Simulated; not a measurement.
# C3H2Cl2O: results and run times by method

C3H2Cl2O (SMILES OC1C(Cl)=C1Cl) has 8 atoms, and is taken here as neutral and with spin multiplicity 1. A run at the CCSD(T)/def2-TZVPP level (236 basis functions) took 2.1 min, on 4 threads of an Arm Neoverse V2. Every run below took under five minutes.

Neighbour distances include: C–Cl 1.68 Å, C–O 1.39 Å, C–C 1.30 to 1.48 Å, O–H 0.96 Å. Single points, run with an electronic-structure code. Each run used 4 threads of an Arm Neoverse V2.

| Method | Basis | Energy (hartree) | Correlation energy (hartree) | HOMO–LUMO gap (eV) | Dipole (D) | Wall time | Notes |
| --- | --- | --- | --- | --- | --- | --- | --- |
| LDA | def2-TZVPP (236 functions) | −1106.60569 | – | 5.00 | – | 1.1 s |  |
| revPBE-D4 | def2-TZVPP (236 functions) | −1110.95991 | – | 5.13 | – | 1.9 s |  |
| B97M-V | def2-TZVPP (236 functions) | −1110.89369 | – | 5.72 | – | 8.5 s |  |
| r²SCAN-D4 | def2-TZVPP (236 functions) | −1110.98943 | – | 5.51 | 1.99 | 4.5 s | also forces |
| HSE06-D4 | def2-TZVPP (236 functions) | −1110.61642 | – | 6.47 | – | 3.3 s |  |
| PBE0-D4 | def2-TZVPP (236 functions) | −1110.64160 | – | 7.25 | – | 3.0 s |  |
| ωB97X-V | def2-TZVPP (236 functions) | −1110.95293 | – | 11.73 | – | 7.0 s |  |
| PBE-QIDH | def2-TZVPP (236 functions) | −1110.43226 | – | – | – | 5.0 s | 14 frozen orbitals |
| MP2 | def2-QZVPP (428 functions) | −1109.82258 | −1.17308 | – | – | 17 s | 14 frozen orbitals |
| RPA@PBE | def2-TZVPP (236 functions) | −1110.24811 | −1.70038 | – | – | 4.8 s | 14 frozen orbitals |
| CCSD(T) | def2-TZVPP (236 functions) | −1109.78818 | −1.17231 | – | – | 2.1 min | 14 frozen orbitals |

With matching settings and hardware, PBE-QIDH/def2-TZVPP took about 4.3 times as long as LDA/def2-TZVPP, RPA@PBE/def2-TZVPP about 4.2 times and CCSD(T)/def2-TZVPP about 110 times. No ratio to LDA/def2-TZVPP is drawn for r²SCAN-D4/def2-TZVPP or MP2/def2-QZVPP, since the runs differ in settings.

The CCSD(T)/def2-TZVPP run was launched with `dft run in.yaml --threads 4 --pin off --events-out ev --progress --plain --max-ram 10444MiB`.

Times are wall-clock times, each measured once on a shared host, where other jobs can slow it. The program was a development build of December 2026, and later builds may differ in speed. Unless noted, its times include a search for a lower state from other starts. The results hold for the settings shown, and need not be converged.
